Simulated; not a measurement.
# The cost of calculations on AlGeSiH6

AlGeSiH6 has 9 atoms, and is taken here as neutral and with spin multiplicity 2. A run at the r²SCAN-D4/def2-SVP level (98 basis functions) finished in 3.3 s, on 2 threads of an Intel Xeon Platinum 8259CL (Cascade Lake). Every run below took under ten seconds.

Neighbour distances: Ge–Si 2.42 Å, Al–Ge 2.47 Å, Si–H 1.47 to 1.48 Å, Al–H 1.56 to 1.73 Å. Single points, computed with an electronic-structure code. Settings: unrestricted. Each one ran with 2 threads of an Intel Xeon Platinum 8259CL (Cascade Lake).
- r²SCAN-D4 (def2-SVP, 98 functions; no search from other starts): 3.3 s; energy −2611.96788 hartree
- HF (STO-3G, 42 functions): 0.48 s; energy −2579.75151 hartree

No ratio is drawn from the two times, since the runs differ in settings.

The r²SCAN-D4/def2-SVP run was launched with `dft run input.yaml --threads 2 --pin off --max-ram 4350MiB --events-out events.jsonl --progress --plain --runs-dir runs`.

Times are wall-clock times, each measured once on a shared host, where other jobs can slow it. The times of the program are those of a development build of December 2026. Unless noted, its times include a search for a lower state from other starts. The results hold for the settings shown, and need not be converged.
